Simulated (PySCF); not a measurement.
# Timings for C4H7O: LDA, HSE06 and more

C4H7O (SMILES [CH-]1CCOC1) has 12 atoms, and is taken here with a charge of −1 and with spin multiplicity 1. A run at the HSE06/ma-def2-TZVP level (217 basis functions) needed 17 s in PySCF, on 1 thread of an Intel Xeon Platinum 8581C (Emerald Rapids).

Neighbour distances: C–O 1.41 to 1.51 Å, C–C 1.48 to 1.55 Å, C–H 1.11 Å. Single points, computed with PySCF 2.14.0 (with in-house routines). Settings: ma-def2-TZVP (217 functions); density fitting. Each run used 1 thread of an Intel Xeon Platinum 8581C (Emerald Rapids).
- LDA: 13 s; energy −229.89549 hartree, HOMO–LUMO gap 1.49 eV
- BP86-D3(BJ): 18 s; energy −231.90063 hartree, HOMO–LUMO gap 1.57 eV
- r²SCAN-D3(BJ): 24 s; energy −231.74913 hartree, HOMO–LUMO gap 1.90 eV
- CAM-B3LYP-D3(BJ): 9.2 s; energy −231.77230 hartree, HOMO–LUMO gap 4.29 eV
- HSE06: 17 s; energy −231.62834 hartree, HOMO–LUMO gap 1.99 eV
- PBE0-D3(BJ): 8.2 s; energy −231.61589 hartree, HOMO–LUMO gap 2.64 eV

With matching settings and hardware, PBE0-D3(BJ) took about 0.63 times as long as LDA. A ratio under one can come from fewer iterations or a quieter host. No ratio to LDA is drawn for r²SCAN-D3(BJ), since the runs differ in settings. The highest filled level lies above zero in at least one run, where the extra charge is then held only by the finite basis.

Each time is the wall time of a single run on a host shared with other jobs, which makes it rough. Results belong to these settings; their convergence is not shown here.
